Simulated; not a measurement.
# SiN2H5I at 3 levels of theory: results, times and hardware

SiN2H5I (SMILES NN[SiH2]I) has 9 atoms, and is taken here as neutral and with spin multiplicity 1. A run at the CCSD(T)/def2-SVP level (97 basis functions) took 7.8 s, on 2 threads of an Arm Neoverse V2. Every run below took under ten seconds.

Neighbour distances include: Si–I 2.50 Å, Si–N 1.72 Å, N–N 1.41 Å, Si–H 1.48 Å. Single points, run with an electronic-structure code. Settings: core potential. Each run used 2 threads of an Arm Neoverse V2.

| Method | Basis | Energy (hartree) | Correlation energy (hartree) | Wall time | Notes |
| --- | --- | --- | --- | --- | --- |
| MP2 | def2-TZVPP (224 functions) | −698.53361 | −1.04597 | 4.8 s | 11 frozen orbitals |
| CCSD(T) | def2-SVP (97 functions) | −697.85264 | −0.61461 | 7.8 s | 11 frozen orbitals |

No ratio is drawn from the two times, since the runs differ in settings.

Another geometry was used too. Neighbour distances include: Si–I 2.49 Å, Si–N 1.71 Å, N–N 1.42 Å, Si–H 1.45 Å. Single point, computed with an electronic-structure code. Settings: def2-SVP (97 functions); no search from other starts; core potential. r²SCAN-D4 took 1.9 s on 2 threads of an Arm Neoverse V2. Result: energy −699.57326 hartree.

The CCSD(T)/def2-SVP run was launched with `dft run input.yaml --threads 2 --pin off --max-ram 4350MiB --events-out events.jsonl --progress --plain --runs-dir runs`.

Times are wall-clock times, each measured once on a host shared with other jobs, which makes it rough. The times of the program are those of a development build of December 2026. Unless noted, its times include a search for a lower state from other starts. The results hold for the settings shown, and need not be converged.
